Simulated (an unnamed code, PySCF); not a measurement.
# C5H9PS at 5 levels of theory: results, times and hardware

C5H9PS (SMILES CP1(=S)CC=CC1) has 16 atoms, and is taken here as neutral and with spin multiplicity 1. A run at the CCSD(T)/def2-SVP level (151 basis functions) took 34 s in the unnamed code, on 4 threads of an Arm Neoverse V1.

Neighbour distances: P–S 1.94 Å, C–P 1.82 to 1.85 Å, C–C 1.34 to 1.50 Å, C–H 1.09 to 1.10 Å. NMR calculations, computed with PySCF 2.14.0 (with in-house routines). Settings: pcSseg-1 (178 functions); density fitting. Hardware for each run: 1 thread of an Intel Xeon 6975P-C (Granite Rapids).
- PBE: mean C shielding 102.8 ppm, mean H shielding 28.30 ppm, HOMO–LUMO gap 3.96 eV
- PBE0 (continuum solvent, chloroform): mean C shielding 108.0 ppm, mean H shielding 28.27 ppm, HOMO–LUMO gap 6.64 eV

Neighbour distances: P–S 1.94 Å, C–P 1.82 to 1.85 Å, C–C 1.34 to 1.50 Å, C–H 1.09 to 1.10 Å. Single points, run with the unnamed code. Each run used 4 threads of an Arm Neoverse V1.
- MP2 (def2-TZVPP, 365 functions; 15 frozen orbitals): 13 s; energy −934.13079 hartree, correlation energy −1.16186 hartree
- CCSD(T) (def2-SVP, 151 functions; 15 frozen orbitals): 34 s; energy −933.52688 hartree, correlation energy −1.04051 hartree

No cost ratio is given, since the runs differ in settings.

Another geometry was used too. Neighbour distances: P–S 1.94 Å, C–P 1.84 to 1.86 Å, C–C 1.32 to 1.50 Å, C–H 1.08 to 1.09 Å. Single point, computed with the unnamed code. Settings: def2-SVP (151 functions); no search from other starts. r²SCAN-D4 took 2.6 s on 4 threads of an Arm Neoverse V1. Result: energy −934.96877 hartree.

The CCSD(T)/def2-SVP run was launched with `dft run input.yaml --threads 4 --pin off --max-ram 7830MiB --events-out events.jsonl --progress --plain --runs-dir runs`.

Times are wall-clock times, each measured once on a host shared with other jobs, which makes it rough. The times of the unnamed code are those of a development build of December 2026. Unless noted, its times include a search for a lower state from other starts. Results belong to these settings; their convergence is not shown here.
